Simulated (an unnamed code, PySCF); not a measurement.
# How long does CCSD(T) take for C6H6BN?

C6H6BN (SMILES Bn1ccc(C#C)c1) has 14 atoms, and is taken here as neutral and with spin multiplicity 1. A run at the CCSD(T)/def2-SVP level (142 basis functions) needed 22 s in the unnamed code, on 4 threads of an Arm Neoverse V2.

Neighbour distances include: C–N 1.40 to 1.41 Å, C–C 1.23 to 1.46 Å, B–N 1.43 Å, C–H 1.08 to 1.10 Å. Single points, run with the unnamed code. Each run used 4 threads of an Arm Neoverse V2.
- MP2 (def2-TZVPP, 332 functions; 8 frozen orbitals): 7.5 s; energy −311.11763 hartree, correlation energy −1.23071 hartree
- CCSD(T) (def2-SVP, 142 functions; 8 frozen orbitals): 22 s; energy −310.65711 hartree, correlation energy −1.10922 hartree

No ratio is drawn from the two times, since the runs differ in settings.

Another geometry was used too. Neighbour distances include: C–N 1.38 Å, B–N 1.41 Å, C–C 1.20 to 1.44 Å, C–H 1.05 to 1.07 Å. NMR calculation with field gradients and a triplet excitation, run with PySCF 2.14.0 (with in-house routines). Settings: pcSseg-1 (166 functions); density fitting; PBE0. Result: mean C shielding 71.1 ppm, mean H shielding 25.83 ppm, HOMO–LUMO gap 4.98 eV.

Another geometry was used too. Neighbour distances include: C–N 1.38 Å, C–C 1.20 to 1.44 Å, B–N 1.41 Å, C–H 1.05 to 1.07 Å. Single point, run with the unnamed code. Settings: def2-SVP (142 functions); no search from other starts. r²SCAN-D4 took 1.5 s on 4 threads of an Arm Neoverse V2. Result: energy −311.37040 hartree.

The CCSD(T)/def2-SVP run was launched with `dft run input.yaml --threads 4 --pin off --max-ram 7830MiB --events-out events.jsonl --progress --plain --runs-dir runs`.

Times are wall-clock times, each measured once on a shared host, where other jobs can slow it. The unnamed code was a development build of December 2026, and later builds may differ in speed. Unless noted, its times include a search for a lower state from other starts. Results belong to these settings; their convergence is not shown here.
